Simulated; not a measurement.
# The cost of calculations on AlSiPH3

AlSiPH3 (SMILES [AlH]1[Si][PH2+]1) has 6 atoms, and is taken here with a charge of +1 and with spin multiplicity 1. A run at the r²SCAN-D4/def2-SVP level (69 basis functions) finished in 0.65 s, on 2 threads of an Intel Xeon 6975P-C (Granite Rapids). Every run below took under ten seconds.

Neighbour distances include: Si–P 2.41 Å, Al–P 2.53 Å, Al–Si 2.45 Å, P–H 1.40 to 1.41 Å. Single points, run with an electronic-structure code. Each run used 2 threads of an Intel Xeon 6975P-C (Granite Rapids).
- r²SCAN-D4 (def2-SVP, 69 functions; no search from other starts): 0.65 s; energy −874.37052 hartree, HOMO–LUMO gap 1.47 eV
- HF (STO-3G, 30 functions): 0.08 s; energy −863.04226 hartree

No cost ratio is given, since the runs differ in settings.

The r²SCAN-D4/def2-SVP run was launched with `dft run input.yaml --threads 2 --pin off --max-ram 4350MiB --events-out events.jsonl --progress --plain --runs-dir runs`.

Times are wall-clock times, each measured once on a host shared with other jobs, which makes it rough. The times of the program are those of a development build of December 2026. Unless noted, its times include a search for a lower state from other starts. Results belong to these settings; their convergence is not shown here.
